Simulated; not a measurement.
# What PBE and CCSD(T) cost for InH2OCl3

InH2OCl3 (SMILES [OH2+][In-]([Cl])([Cl])[Cl]) has 7 atoms, and is taken here as neutral and with spin multiplicity 3, which need not be its ground state. A run at the CCSD(T)/def2-SVP level (104 basis functions) needed 6.4 min, on 1 thread of an Arm Neoverse V2. Every run below took under ten minutes.

Neighbour distances: In–Cl 2.30 to 2.32 Å, In–O 2.30 Å, O–H 0.97 Å. Single points, run with an electronic-structure code. Settings: def2-SVP (104 functions); unrestricted; core potential. Each run used 1 thread of an Arm Neoverse V2.

| Method | Energy (hartree) | Correlation energy (hartree) | Wall time | Notes |
| --- | --- | --- | --- | --- |
| PBE | −1646.01810 | – | 78 s |  |
| SVWN5 | −1641.36215 | – | 45 s |  |
| HF | −1643.21392 | – | 56 s |  |
| B3LYP | −1646.75621 | – | 2.6 min |  |
| PBE0 | −1646.11381 | – | 2.4 min |  |
| MP2 | −1643.87342 | −0.65950 | 68 s | 20 frozen orbitals |
| CCSD(T) | −1643.94121 | −0.72729 | 6.4 min | 20 frozen orbitals |

No ratio to PBE is drawn for the higher levels, because of different settings or searches for a lower state. MP2 gives 91 % of the correlation energy of CCSD(T).

The CCSD(T) run was launched with `dft run in.yaml --threads 1 --pin off --max-ram 2610MiB --events-out events.jsonl --progress --plain --runs-dir runs`.

Each time is the wall time of a single run on a shared host, where other jobs can slow it. The times of the program are those of a development build of December 2026. Unless noted, its times include a search for a lower state from other starts. Results belong to these settings; their convergence is not shown here.
